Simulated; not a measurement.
# BSiClF at 2 levels of theory: results, times and hardware

BSiClF (SMILES [B+]=[Si](F)Cl) has 4 atoms, and is taken here with a charge of +1 and with spin multiplicity 1. A run at the r²SCAN-D4/def2-SVP level (64 basis functions) needed 2.4 s, on 1 thread of an Intel Xeon Platinum 8259CL (Cascade Lake). Every run below took under ten seconds.

Neighbour distances: Si–Cl 1.93 Å, Si–F 1.59 Å, B–Si 1.92 Å. Single points, computed with an electronic-structure code. Hardware for each run: 1 thread of an Intel Xeon Platinum 8259CL (Cascade Lake).

| Method | Basis | Energy (hartree) | HOMO–LUMO gap (eV) | Wall time | Notes |
| --- | --- | --- | --- | --- | --- |
| r²SCAN-D4 | def2-SVP (64 functions) | −873.51063 | 0.48 | 2.4 s | no search from other starts |
| HF | STO-3G (28 functions) | −862.22248 | – | 0.42 s |  |

No ratio is drawn from the two times, since the runs differ in settings.

The r²SCAN-D4/def2-SVP run was launched with `dft run input.yaml --threads 1 --pin off --max-ram 2610MiB --events-out events.jsonl --progress --plain --runs-dir runs`.

Times are wall-clock times, each measured once on a host shared with other jobs, which makes it rough. The program was a development build of December 2026, and later builds may differ in speed. Unless noted, its times include a search for a lower state from other starts. Results belong to these settings; their convergence is not shown here.
